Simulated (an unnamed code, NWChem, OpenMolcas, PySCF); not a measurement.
C2H7AlO at 11 levels of theory: results, times and hardware

C2H7AlO has 11 atoms, and is taken here with a charge of +1 and with spin multiplicity 2. A run at the CCSD(T)/cc-pVDZ level (95 basis functions) took 1.8 min in the unnamed code, on 1 thread of an Arm Neoverse V2.

Neighbour distances: Al–O 1.70 Å, Al–C 1.95 Å, O–H 0.96 Å, C–H 1.09 to 1.10 Å. Single points, run with the unnamed code. Settings: cc-pVDZ (95 functions); unrestricted. Hardware for each run: 1 thread of an Arm Neoverse V2.

Method   Energy (hartree)  Correlation energy (hartree)  Wall time  Notes
BLYP     −397.73152        –                             13 s
PBE      −397.45866        –                             14 s
r²SCAN   −397.68137        –                             29 s
HF       −396.32240        –                             9.3 s
B3LYP    −397.81522        –                             18 s
PBE0     −397.49288        –                             19 s
ωB97M-V  −397.68594        –                             2.9 min
B2PLYP   −397.50299        –                             24 s       8 frozen orbitals
MP2      −396.84711        −0.52471                      9.6 s      8 frozen orbitals
CCSD(T)  −396.91233        −0.58993                      1.8 min    8 frozen orbitals

No ratio to PBE is drawn for the higher levels, because of different settings or searches for a lower state. MP2 gives 89 % of the correlation energy of CCSD(T).

The geometry is the same as above. Single points, computed with PySCF 2.14.0. Settings: cc-pVDZ (95 functions); unrestricted.

Method   Energy (hartree)  Correlation energy (hartree)  Notes
PBE      −397.45866        –
r²SCAN   −397.68137        –
PBE0     −397.49288        –
B2PLYP   −397.50299        –                             8 frozen orbitals
CCSD(T)  −396.91233        −0.58993                      8 frozen orbitals

The geometry is the same as above. Single points, computed with OpenMolcas 26.06. Settings: cc-pVDZ (95 functions); unrestricted. Each one ran with 1 thread of an AMD EPYC 9R45 (Zen 5).

Method  Energy (hartree)
PBE     −397.45866
r²SCAN  −397.68138
HF      −396.32240
B3LYP   −397.81522

The geometry is the same as above. Single points, computed with NWChem 7.3.0. Settings: cc-pVDZ (95 functions); unrestricted. Each run used 1 thread of an Intel Xeon 6975P-C (Granite Rapids).

Method  Energy (hartree)  Correlation energy (hartree)  Notes
SVWN5   −395.41954        –
HF      −396.32240        –
PBE0    −397.49288        –
MP2     −396.84711        −0.52471                      8 frozen orbitals

The CCSD(T) (unnamed code) run was launched with:
    dft run molecule.yaml --threads 1 --pin off --max-ram 3480MiB --events-out events.jsonl --progress --plain --runs-dir runs

Each time is the wall time of a single run on a host shared with other jobs, which makes it rough. The times of the unnamed code are those of a development build of December 2026. Unless noted, its times include a search for a lower state from other starts. The results hold for the settings shown, and need not be converged.
